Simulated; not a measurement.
# FeNO3 at 3 levels of theory: results, times and hardware

FeNO3 has 5 atoms, and is taken here as neutral and with spin multiplicity 2. A run at the PBE0-D4/def2-TZVPD level (205 basis functions) finished in 14 s, on 4 threads of an Arm Neoverse V2, building on an earlier run. Every run below took under a minute.

Neighbour distances: Fe–O 1.63 Å, Fe–N 1.54 Å. Single points, computed with an electronic-structure code. Settings: def2-TZVPD (205 functions); unrestricted; no search from other starts; started from an earlier run. Each one ran with 4 threads of an Arm Neoverse V2.

| Method | Energy (hartree) | Wall time |
| --- | --- | --- |
| PBE-D4 | −1543.61878 | 8.5 s |
| r²SCAN-D4 | −1543.93051 | 40 s |
| PBE0-D4 | −1543.44664 | 14 s |

No ratio to PBE-D4 is drawn for r²SCAN-D4 or PBE0-D4, because of a start from an earlier run. ⟨S²⟩ of the unrestricted determinant reaches 2.02, against 0.75 for a pure spin state.

The PBE0-D4 run was launched with `dft run in.yaml --threads 4 --pin off --events-out ev --progress --plain --max-ram 3916MiB`.

Times are wall-clock times, each measured once on a shared host, where other jobs can slow it. The times of the program are those of a development build of December 2026. Results belong to these settings; their convergence is not shown here.
